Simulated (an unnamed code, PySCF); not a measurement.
# SiH4Se: BP86 and r²SCAN

SiH4Se (SMILES [SiH3][SeH]) has 6 atoms, and is taken here as neutral and with spin multiplicity 3, which need not be its ground state. A run at the r²SCAN/def2-QZVPPD level (306 basis functions) needed 40 s in the unnamed code, on 2 threads of an Arm Neoverse V2.

Neighbour distances: Si–Se 2.28 Å, Se–H 1.47 Å, Si–H 1.48 Å. Single point, computed with PySCF 2.14.0. Settings: aug-cc-pVDZ (99 functions); unrestricted BP86. Result: energy −2693.55797 hartree, dipole 1.69 D.

The geometry is the same as above. Single point, run with the unnamed code. Settings: def2-QZVPPD (306 functions); unrestricted. r²SCAN took 40 s on 2 threads of an Arm Neoverse V2. Result: energy −2693.31662 hartree.

The r²SCAN/def2-QZVPPD run was launched with `dft run input.yaml --threads 2 --pin off --max-ram 5400MiB --backend cpu --events-out ev --progress --plain --runs-dir out`.

Times are wall-clock times, each measured once on a shared host, where other jobs can slow it. The unnamed code was a development build of December 2026, and later builds may differ in speed. Unless noted, its times include a search for a lower state from other starts. Results belong to these settings; their convergence is not shown here.
